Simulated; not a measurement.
# The cost of calculations on SiNHTe

SiNHTe has 4 atoms, and is taken here as neutral and with spin multiplicity 1. A run at the B3LYP-D4/def2-TZVP level (124 basis functions) finished in 3.8 s, on 1 thread of an Arm Neoverse V1. Every run below took under ten seconds.

Neighbour distances: Si–Te 2.37 Å, N–Te 2.37 Å, Si–N 1.62 Å. No bond of normal length joins SiNTe and H, which come within 2.00 Å. Single point with forces, run with an electronic-structure code. Settings: def2-TZVP (124 functions); core potential. B3LYP-D4 took 3.8 s on 1 thread of an Arm Neoverse V1. Result: energy −612.88107 hartree, dipole 2.96 D.

Another geometry was used too. Neighbour distances: Si–Te 2.35 Å, N–Te 2.33 Å, Si–N 1.63 Å. No bond of normal length joins SiNTe and H, which come within 1.81 Å. Single point with forces, run with an electronic-structure code. Settings: def2-TZVP (124 functions); core potential. LDA took 5.6 s on 1 thread of an Arm Neoverse N1. Result: energy −610.81455 hartree, dipole 3.30 D.

The B3LYP-D4 run was launched with `dft run input.yaml --threads 1 --pin off --max-ram 2560MiB --backend cpu --events-out ev --progress --plain --runs-dir out`.

Each time is the wall time of a single run on a shared host, where other jobs can slow it. The program was a development build of December 2026, and later builds may differ in speed. Unless noted, its times include a search for a lower state from other starts. Results belong to these settings; their convergence is not shown here.
